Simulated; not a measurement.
# How long does CCSD(T) take for C3H3FLi?

C3H3FLi (SMILES [CH2][C]1[CH][Li]1[F]) has 8 atoms, and is taken here as neutral and with spin multiplicity 2. A run at the CCSD(T)/def2-SVP level (80 basis functions) needed 23 s, on 1 thread of an Arm Neoverse V1. Every run below took under a minute.

Neighbour distances: C–C 1.24 to 1.37 Å, Li–F 1.58 Å, Li–C 2.38 to 2.42 Å, C–H 1.07 to 1.09 Å. Single points, computed with an electronic-structure code. Settings: unrestricted. Hardware for each run: 1 thread of an Arm Neoverse V1.
- PBE0 (def2-TZVPD, 195 functions; also forces): 15 s; energy −223.26838 hartree, dipole 5.26 D
- MP2 (def2-TZVPP, 185 functions; 4 frozen orbitals): 6.9 s; energy −223.03351 hartree, correlation energy −0.73590 hartree
- CCSD(T) (def2-SVP, 80 functions; 4 frozen orbitals): 23 s; energy −222.64855 hartree, correlation energy −0.61433 hartree

No ratio to PBE0/def2-TZVPD is drawn for MP2/def2-TZVPP or CCSD(T)/def2-SVP, since the runs differ in settings. ⟨S²⟩ of the unrestricted determinant reaches 0.95, against 0.75 for a pure spin state.

Another geometry was used too. Neighbour distances: C–C 1.22 to 1.35 Å, Li–F 1.53 Å, Li–C 2.27 to 2.36 Å, C–H 1.05 to 1.08 Å. Single point, run with an electronic-structure code. Settings: def2-SVP (80 functions); unrestricted; no search from other starts. r²SCAN-D4 took 4.2 s on 1 thread of an Arm Neoverse V1. Result: energy −223.13747 hartree.

The CCSD(T)/def2-SVP run was launched with `dft run input.yaml --threads 1 --pin off --max-ram 2610MiB --events-out events.jsonl --progress --plain --runs-dir runs`.

Times are wall-clock times, each measured once on a shared host, where other jobs can slow it. The times of the program are those of a development build of December 2026. Unless noted, its times include a search for a lower state from other starts. Results belong to these settings; their convergence is not shown here.
